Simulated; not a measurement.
TeSe2: results and run times by method

The system is a crystal of composition TeSe2. A relaxation of cell and atoms at the r²SCAN+rVV10 level (6 atoms, 4×4×6 k mesh) needed 2.9 min, on 2 threads of an AMD EPYC 7R13 (Zen 3). Every run below took under five minutes.

Starting cell: 6 atoms, space group Pnnm, edges of 6.673, 6.221 and 3.876 Å, angles of 90°, 26.81 Å³ per atom. Relaxation of cell and atoms, computed with an electronic-structure code. Further output: fields on a grid. Settings: plane waves to 500 eV with PAW; a 4×4×6 k mesh; no spin polarisation. r²SCAN+rVV10 took 2.9 min on 2 threads of an AMD EPYC 7R13 (Zen 3). Result: relaxed volume 28.21 Å³/atom, no gap.

Starting cell: 6 atoms, space group Pnnm, edges of 6.504, 6.632 and 4.331 Å, angles of 90°, 31.13 Å³ per atom. Relaxation of cell and atoms, computed with an electronic-structure code. Further output: fields on a grid. Settings: plane waves to 420 eV with PAW; a 4×4×6 k mesh; no spin polarisation. PBEsol took 2.6 min on 2 threads of an AMD EPYC 7R13 (Zen 3). Result: relaxed volume 26.81 Å³/atom, no gap.

The r²SCAN+rVV10 run was launched with:
    dft run input.yaml --threads 2 --pin off --max-ram 29491MiB --backend cpu --events-out ev --progress --plain --runs-dir out

Each time is the wall time of a single run on a shared host, where other jobs can slow it. The program was a development build of December 2026, and later builds may differ in speed. The results hold for the settings shown, and need not be converged.
